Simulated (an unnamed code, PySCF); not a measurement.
# What PBE and PBE0 cost for C2F5O3S

C2F5O3S has 11 atoms, and is taken here with a charge of −1 and with spin multiplicity 1.

Neighbour distances: S–O 1.47 Å, C–S 1.88 Å, C–F 1.33 to 1.35 Å, C–C 1.55 Å. Single points, run with the unnamed code. Settings: def2-TZVPPD.

| Method | Energy (hartree) | Wall time | Hardware | Notes |
| --- | --- | --- | --- | --- |
| LDA | −1193.02740 | 2.3 s | 8 threads, Intel Xeon 6975P-C (Granite Rapids) | also forces |
| PBE-D4 | −1198.83663 | 3.6 s | 8 threads, Intel Xeon 6975P-C (Granite Rapids) | also forces |
| B97M-V | −1199.41152 | 9.6 s | 8 threads, Intel Xeon 6975P-C (Granite Rapids) | also forces |
| r²SCAN-D4 | −1199.40296 | 5.6 s | 8 threads, Intel Xeon 6975P-C (Granite Rapids) | also forces |
| B3LYP-D4 | −1199.78020 | 7.8 s | 8 threads, Intel Xeon 6975P-C (Granite Rapids) | also forces |
| PBE0-D4 | −1198.84081 | 7.2 s | 8 threads, Intel Xeon 6975P-C (Granite Rapids) | also forces |
| ωB97M-V | −1199.56023 | 13 s | 8 threads, Intel Xeon 6975P-C (Granite Rapids) | also forces |
| PBE-QIDH | −1198.64642 | 11 s | 8 threads, Intel Xeon 6975P-C (Granite Rapids) |  |
| MP2 | −1197.93145 | 9.5 s | 8 threads, Intel Xeon 6975P-C (Granite Rapids) |  |
| CCSD(T) | −1198.01984 | 47 s | 1 × NVIDIA H100 + 4 threads, AMD EPYC 7R13 (Zen 3) |  |

At the same numerical settings on the same kind of machine, r²SCAN-D4 took about 1.5 times as long as PBE-D4, and ωB97M-V about 3.6 times. No ratio to PBE-D4 is drawn for PBE-QIDH, MP2 or CCSD(T), since the runs differ in hardware or settings.

Another geometry was used too. Neighbour distances: S–O 1.47 Å, C–S 1.87 Å, C–F 1.33 to 1.35 Å, C–C 1.54 Å. NMR calculations, computed with PySCF 2.14.0 (with in-house routines). Settings: density fitting. Each run used 2 threads of an Intel Xeon Platinum 8488C (Sapphire Rapids).

| Method | Basis | Mean C shielding (ppm) | HOMO–LUMO gap (eV) | Notes |
| --- | --- | --- | --- | --- |
| PBE | pcSseg-2 (403 functions) | 48.3 | 5.84 |  |
| PBE0 | pcSseg-1 (194 functions) | 62.5 | 8.72 | also field gradients and fields on a grid |

The MP2/def2-TZVPPD run was launched with `dft run input.yaml --threads 8 --pin off --max-ram 18432MiB --backend cpu --events-out ev --progress --plain --runs-dir out`.

Times are wall-clock times, each measured once on a shared host, where other jobs can slow it. Other jobs may have used the GPU too. The times of the unnamed code are those of a development build of December 2026. Unless noted, its times include a search for a lower state from other starts. The results hold for the settings shown, and need not be converged.
